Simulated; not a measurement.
# How long does CCSD(T) take for C6H5NO2?

C6H5NO2 (SMILES C=Cc1cnc(C=O)o1) has 14 atoms, and is taken here as neutral and with spin multiplicity 1. A run at the CCSD(T)/def2-SVP level (151 basis functions) needed 2.3 min, on 2 threads of an Intel Xeon at 2.5 GHz (Skylake/Cascade Lake).

Neighbour distances: C–O 1.21 to 1.36 Å, C–N 1.31 to 1.37 Å, C–C 1.34 to 1.47 Å, C–H 1.09 to 1.12 Å. Single points, computed with an electronic-structure code. Each one ran with 2 threads of an Intel Xeon at 2.5 GHz (Skylake/Cascade Lake).
- MP2 (def2-TZVPP, 349 functions; 9 frozen orbitals): 54 s; energy −436.00295 hartree, correlation energy −1.59125 hartree
- CCSD(T) (def2-SVP, 151 functions; 9 frozen orbitals): 2.3 min; energy −435.29847 hartree, correlation energy −1.38740 hartree

No ratio is drawn from the two times, since the runs differ in settings.

Another geometry was used too. Neighbour distances: C–O 1.20 to 1.35 Å, C–N 1.31 to 1.34 Å, C–C 1.33 to 1.45 Å, C–H 1.07 to 1.10 Å. Single point, run with an electronic-structure code. Settings: def2-SVP (151 functions); no search from other starts. r²SCAN-D4 took 2.2 s on 4 threads of an Arm Neoverse V2. Result: energy −436.24200 hartree.

The CCSD(T)/def2-SVP run was launched with `dft run input.yaml --threads 2 --pin off --max-ram 5220MiB --events-out events.jsonl --progress --plain --runs-dir runs`.

Times are wall-clock times, each measured once on a host shared with other jobs, which makes it rough. The program was a development build of December 2026, and later builds may differ in speed. Unless noted, its times include a search for a lower state from other starts. Results belong to these settings; their convergence is not shown here.
